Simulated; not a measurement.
# The cost of calculations on Nb2S6

Nb2S6 has 8 atoms, and is taken here with a charge of −1 and with spin multiplicity 2. A run at the B2GP-PLYP/def2-SVP level (170 basis functions) finished in 2.1 min, on 4 threads of an Arm Neoverse V1.

Neighbour distances: Nb–Nb 2.59 Å, Nb–S 2.27 to 2.55 Å, S–S 2.12 Å. Single points, run with an electronic-structure code. Settings: unrestricted; core potential. Hardware for each run: 4 threads of an Arm Neoverse V1.

| Method | Basis | Energy (hartree) | Wall time | Notes |
| --- | --- | --- | --- | --- |
| PBE-D4 | def2-TZVP (302 functions) | −2502.68035 | 47 s | no search from other starts; started from an earlier run |
| r²SCAN-D4 | def2-TZVP (302 functions) | −2503.52276 | 2.2 min | no search from other starts; started from an earlier run |
| PBE0-D4 | def2-TZVP (302 functions) | −2502.76264 | 4.4 min | no search from other starts |
| B2GP-PLYP | def2-SVP (170 functions) | −2501.27139 | 2.1 min | 30 frozen orbitals; also forces |

No ratio to PBE-D4/def2-TZVP is drawn for r²SCAN-D4/def2-TZVP, PBE0-D4/def2-TZVP or B2GP-PLYP/def2-SVP, because of different settings or a start from an earlier run. The highest filled level lies above zero in at least one run, where the extra charge is then held only by the finite basis. ⟨S²⟩ of the unrestricted determinant reaches 1.11, against 0.75 for a pure spin state.

The B2GP-PLYP/def2-SVP run was launched with `dft run in.yaml --threads 4 --pin off --events-out ev --progress --plain --max-ram 6963MiB`.

Times are wall-clock times, each measured once on a shared host, where other jobs can slow it. The program was a development build of December 2026, and later builds may differ in speed. Unless noted, its times include a search for a lower state from other starts. The results hold for the settings shown, and need not be converged.
